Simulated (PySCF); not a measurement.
# How long does B3LYP take for C5H7NO2Si?

C5H7NO2Si (SMILES N#CC1CO[SiH2]C(=O)C1) has 16 atoms, and is taken here as neutral and with spin multiplicity 1. A TDDFT calculation at the B3LYP/def2-SVPD level (246 basis functions) needed 2.4 min in PySCF, on 1 thread of an Intel Xeon at 2.5 GHz. Every run below took under five minutes.

Neighbour distances include: Si–O 1.63 Å, Si–C 1.93 Å, C–O 1.21 to 1.40 Å, C–N 1.14 Å. TDDFT calculation with polarisability, run with PySCF 2.14.0 (with in-house routines). Settings: def2-SVPD (246 functions); density fitting. B3LYP (8 singlets and 3 triplets) took 2.4 min on 1 thread of an Intel Xeon at 2.5 GHz. Result: lowest singlet excitation 3.30 eV, HOMO–LUMO gap 4.96 eV.

The geometry is the same as above. NMR calculation with field gradients and fields on a grid, run with PySCF 2.14.0 (with in-house routines). Settings: pcSseg-1 (195 functions); density fitting. PBE0 took 2.0 min on 1 thread of an Intel Xeon at 2.5 GHz. Result: mean C shielding 81.7 ppm, mean H shielding 27.82 ppm, HOMO–LUMO gap 5.50 eV.

Times are wall-clock times, each measured once on a host shared with other jobs, which makes it rough. The results hold for the settings shown, and need not be converged.
